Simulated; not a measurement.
C10H8Br2MnN2 at 3 levels of theory: results, times and hardware

C10H8Br2MnN2 has 23 atoms, and is taken here with a charge of −1 and with spin multiplicity 7, which need not be its ground state. A run at the PBE0-D4/def2-TZVP level (561 basis functions) needed 14 s, on one NVIDIA H100 GPU and 2 threads of an AMD EPYC 7R13 (Zen 3). Every run below took under a minute.

Neighbour distances include: Mn–Br 2.39 Å, Mn–N 2.17 Å, C–N 1.35 to 1.36 Å, C–C 1.40 to 1.48 Å. Single points, run with an electronic-structure code. Settings: def2-TZVP (561 functions); unrestricted; no search from other starts; density fitting. Each run used one NVIDIA H100 GPU and 2 threads of an AMD EPYC 7R13 (Zen 3).

Method     Energy (hartree)  Wall time  Notes
PBE-D4     −6793.53948       6.5 s      started from an earlier run
r²SCAN-D4  −6794.83038       15 s       started from an earlier run
PBE0-D4    −6793.77373       14 s

No ratio to PBE-D4 is drawn for r²SCAN-D4 or PBE0-D4, because of different settings or a start from an earlier run. The highest filled level lies above zero in at least one run, where the extra charge is then held only by the finite basis.

The PBE0-D4 run was launched with:
    dft run in.yaml --threads 2 --pin off --events-out ev --progress --plain --max-ram 32768MiB --backend cuda --devices 0, --max-vram 18GiB

Each time is the wall time of a single run on a host shared with other jobs, which makes it rough. Other jobs may have used the GPU too. The times of the program are those of a development build of December 2026. Results belong to these settings; their convergence is not shown here.
